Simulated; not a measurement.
# How long does PBE0 take for C3H10Ti?

C3H10Ti has 14 atoms, and is taken here with a charge of +1 and with spin multiplicity 2. A run at the PBE0-D4/def2-TZVP level (198 basis functions) needed 14 s, on 4 threads of an Arm Neoverse V1, building on an earlier run. Every run below took under a minute.

Neighbour distances: Ti–C 2.04 Å, Ti–H 1.71 Å, C–H 1.10 to 1.11 Å. Single points, computed with an electronic-structure code. Settings: def2-TZVP (198 functions); unrestricted; no search from other starts; started from an earlier run. Hardware for each run: 4 threads of an Arm Neoverse V1.
- PBE-D4: 4.9 s; energy −969.06826 hartree
- r²SCAN-D4: 21 s; energy −969.34876 hartree
- PBE0-D4: 14 s; energy −969.08633 hartree

No ratio to PBE-D4 is drawn for r²SCAN-D4 or PBE0-D4, because of a start from an earlier run.

The PBE0-D4 run was launched with `dft run in.yaml --threads 4 --pin off --events-out ev --progress --plain --max-ram 3916MiB`.

Each time is the wall time of a single run on a host shared with other jobs, which makes it rough. The times of the program are those of a development build of December 2026. Results belong to these settings; their convergence is not shown here.
